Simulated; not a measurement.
# What HF and r²SCAN cost for CH3BClIn

CH3BClIn has 7 atoms, and is taken here as neutral and with spin multiplicity 1. A run at the r²SCAN-D4/def2-SVP level (87 basis functions) needed 3.0 s, on 1 thread of an Arm Neoverse V1.

Neighbour distances include: In–Cl 2.62 Å, In–C 2.54 Å, C–Cl 1.80 Å, B–C 1.46 Å. Single points, computed with an electronic-structure code. Each one ran with 1 thread of an Arm Neoverse V1.
- r²SCAN-D4 (def2-SVP, 87 functions; no search from other starts; core potential): 3.0 s; energy −714.89239 hartree
- HF (STO-3G, 49 functions): 0.70 s; energy −6200.93675 hartree

No cost ratio is given, since the runs differ in settings.

The r²SCAN-D4/def2-SVP run was launched with `dft run input.yaml --threads 1 --pin off --max-ram 2610MiB --events-out events.jsonl --progress --plain --runs-dir runs`.

Each time is the wall time of a single run on a host shared with other jobs, which makes it rough. The program was a development build of December 2026, and later builds may differ in speed. Unless noted, its times include a search for a lower state from other starts. The results hold for the settings shown, and need not be converged.
